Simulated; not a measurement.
# The cost of calculations on C6H6Ag

C6H6Ag has 13 atoms, and is taken here with a charge of +1 and with spin multiplicity 1. A geometry optimisation at the MP2/def2-TZVP level (262 basis functions) took 75 s, on 4 threads of an Intel Xeon 6975P-C (Granite Rapids). Every run below took under five minutes.

Neighbour distances at the start: Ag–C 2.60 Å, C–C 1.39 to 1.40 Å, C–H 1.08 to 1.09 Å. Geometry optimisations, computed with an electronic-structure code. Settings: def2-TZVP (262 functions); core potential. Each run used 4 threads of an Intel Xeon 6975P-C (Granite Rapids).

| Method | Energy (hartree) | Correlation energy (hartree) | Wall time | Notes |
| --- | --- | --- | --- | --- |
| PBE | −378.77397 | – | 18 s |  |
| B3LYP-D3(BJ) | −379.15861 | – | 31 s |  |
| ωB97X-V | −378.98801 | – | 51 s |  |
| MP2 | −378.09281 | −1.39924 | 75 s | 6 frozen orbitals |

No ratio to PBE is drawn for B3LYP-D3(BJ), ωB97X-V or MP2, because of possibly different numbers of steps.

The MP2 run was launched with `dft run input.yaml --threads 4 --pin off --max-ram 14336MiB --backend cpu --events-out ev --progress --plain --runs-dir out`.

Each time is the wall time of a single run on a shared host, where other jobs can slow it. The program was a development build of December 2026, and later builds may differ in speed. Unless noted, its times include a search for a lower state from other starts. Results belong to these settings; their convergence is not shown here.
